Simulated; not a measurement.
C5H10S2: results and run times by method

C5H10S2 (SMILES SC1CCCSC1) has 17 atoms, and is taken here as neutral and with spin multiplicity 1. A run at the CCSD(T)/def2-SVP level (156 basis functions) took 34 s, on 4 threads of an Arm Neoverse V2. Every run below took under a minute.

Neighbour distances: C–S 1.82 to 1.84 Å, C–C 1.53 to 1.54 Å, S–H 1.36 Å, C–H 1.10 to 1.11 Å. Single points, computed with an electronic-structure code. Each one ran with 4 threads of an Arm Neoverse V2.

Method   Basis                       Energy (hartree)  Correlation energy (hartree)  Wall time  Notes
MP2      def2-TZVPP (379 functions)  −991.53363        −1.21785                      11 s       15 frozen orbitals
CCSD(T)  def2-SVP (156 functions)    −990.92094        −1.09236                      34 s       15 frozen orbitals

No cost ratio is given, since the runs differ in settings.

Another geometry was used too. Neighbour distances: C–S 1.82 to 1.84 Å, C–C 1.52 to 1.53 Å, S–H 1.33 Å, C–H 1.09 Å. Single point, computed with an electronic-structure code. Settings: def2-SVP (156 functions); no search from other starts. r²SCAN-D4 took 2.3 s on 4 threads of an Arm Neoverse V2. Result: energy −992.36983 hartree.

The CCSD(T)/def2-SVP run was launched with:
    dft run input.yaml --threads 4 --pin off --max-ram 7830MiB --events-out events.jsonl --progress --plain --runs-dir runs

Each time is the wall time of a single run on a shared host, where other jobs can slow it. The times of the program are those of a development build of December 2026. Unless noted, its times include a search for a lower state from other starts. Results belong to these settings; their convergence is not shown here.
